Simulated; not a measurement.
C2H7B2N at 11 levels of theory: results, times and hardware

C2H7B2N (SMILES CB1BCN1) has 12 atoms, and is taken here as neutral and with spin multiplicity 1. A run at the CCSD(T)/def2-TZVPP level (253 basis functions) took 2.0 min, on 4 threads of an Arm Neoverse V1.

Neighbour distances include: C–N 1.47 Å, B–N 1.40 Å, B–C 1.56 to 1.60 Å, B–B 1.73 Å. Single points, computed with an electronic-structure code. Hardware for each run: 4 threads of an Arm Neoverse V1.

Method     Basis                       Energy (hartree)  Correlation energy (hartree)  HOMO–LUMO gap (eV)  Dipole (D)  Wall time  Notes
LDA        def2-TZVPP (253 functions)  −183.14511        –                             2.90                –           1.2 s
revPBE-D4  def2-TZVPP (253 functions)  −184.89157        –                             3.14                –           2.0 s
B97M-V     def2-TZVPP (253 functions)  −184.93862        –                             3.66                –           8.5 s
r²SCAN-D4  def2-TZVPP (253 functions)  −184.80429        –                             3.63                1.45        4.3 s      also forces
HSE06-D4   def2-TZVPP (253 functions)  −184.68204        –                             4.57                –           2.7 s
LC-ωPBE    def2-TZVPP (253 functions)  −184.79430        –                             10.48               –           2.4 s
PBE0-D4    def2-TZVPP (253 functions)  −184.69420        –                             5.36                –           2.4 s
PBE-QIDH   def2-TZVPP (253 functions)  −184.65793        –                             –                   –           5.0 s      5 frozen orbitals
MP2        def2-QZVPP (495 functions)  −184.47532        −0.79037                      –                   –           21 s       5 frozen orbitals
RPA@PBE    def2-TZVPP (253 functions)  −184.88817        −1.25751                      –                   –           6.0 s      5 frozen orbitals
CCSD(T)    def2-TZVPP (253 functions)  −184.49753        −0.82112                      –                   –           2.0 min    5 frozen orbitals

With matching settings and hardware, PBE-QIDH/def2-TZVPP took about 4.2 times as long as LDA/def2-TZVPP, RPA@PBE/def2-TZVPP about 5.0 times and CCSD(T)/def2-TZVPP about 100 times. No ratio to LDA/def2-TZVPP is drawn for r²SCAN-D4/def2-TZVPP or MP2/def2-QZVPP, since the runs differ in settings.

The CCSD(T)/def2-TZVPP run was launched with:
    dft run in.yaml --threads 4 --pin off --events-out ev --progress --plain --max-ram 10444MiB

Each time is the wall time of a single run on a host shared with other jobs, which makes it rough. The program was a development build of December 2026, and later builds may differ in speed. Unless noted, its times include a search for a lower state from other starts. The results hold for the settings shown, and need not be converged.
